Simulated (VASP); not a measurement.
# The cost of calculations on PoF3

The system is a crystal of composition PoF3. A run at the r²SCAN level (8 atoms, 6×6×6 k mesh) took 25 min in VASP, with 1 MPI rank on an Intel Xeon Platinum 8375C (Ice Lake).

Cell: 8 atoms, space group R-3, edges of 5.148 Å, angles of 81.8°, 16.58 Å³ per atom. Single points with forces and stress, computed with VASP 6.6.1. Settings: a 6×6×6 k mesh; no spin polarisation.
- PBE (plane waves to 600 eV with PAW (F, Po_d)): 5.1 min with 1 MPI rank on an Intel Xeon Platinum 8488C (Sapphire Rapids); gap 2.30 eV, pressure −0.5 GPa, largest force 0.014 eV/Å
- PBEsol (plane waves to 600 eV with PAW (F, Po_d)): 4.0 min with 1 MPI rank on an Intel Xeon Platinum 8488C (Sapphire Rapids); gap 2.24 eV, pressure −4.0 GPa, largest force 0.224 eV/Å
- r²SCAN (plane waves to 660 eV with PAW (F, Po_d); also fields on a grid): 25 min with 1 MPI rank on an Intel Xeon Platinum 8375C (Ice Lake); gap 2.61 eV, pressure −4.1 GPa, largest force 0.231 eV/Å

No ratio to PBE is drawn for r²SCAN, since the runs differ in hardware and settings. The time of r²SCAN includes a first step with PBE, which took 6.7 min.

Each step of the r²SCAN run was launched with `mpirun -np 1 vasp_std > vasp.out`.

Each time is the wall time of a single run on a host shared with other jobs, which makes it rough. Gaps are read on the k mesh, which can miss the band edges. Results belong to these settings; their convergence is not shown here.
